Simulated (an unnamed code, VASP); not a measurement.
# Timings for Cs3SbSe3: PBE and r²SCAN

The system is a periodic cell of composition Cs3SbSe3. A run at the r²SCAN level (28 atoms, 3×3×3 k mesh) took 5.4 min in VASP, on one NVIDIA H100 GPU and 1 MPI rank on an AMD EPYC 7R13 (Zen 3).

Cell: 28 atoms, space group P2_13, edges of 10.592 Å, angles of 90°, 42.44 Å³ per atom. Single point with forces, stress and field gradients, run with VASP 6.6.1. Settings: plane waves to 440 eV with PAW (Cs_sv, Sb, Se); a 3×3×3 k mesh; no spin polarisation. r²SCAN took 5.4 min on one NVIDIA H100 GPU and 1 MPI rank on an AMD EPYC 7R13 (Zen 3). Result: gap 2.53 eV, pressure 0.3 GPa, largest force 0.182 eV/Å.

The time of r²SCAN includes a first step with PBE, which took 1.9 min.

Starting cell: 28 atoms, space group P2_13, edges of 10.592 Å, angles of 90°, 42.44 Å³ per atom. Relaxation of the atoms, computed with the unnamed code. Further output: populations and field gradients. Settings: plane waves to 420 eV with PAW; a 3×3×3 k mesh; no spin polarisation; PBE. Result: gap 2.27 eV.

Each step of the r²SCAN run was launched with `mpirun -np 1 vasp_std > vasp.out`.

Each time is the wall time of a single run on a host shared with other jobs, which makes it rough. Other jobs may have used the GPU too. The unnamed code was a development build of December 2026. Gaps are read on the k mesh, which can miss the band edges. Results belong to these settings; their convergence is not shown here.
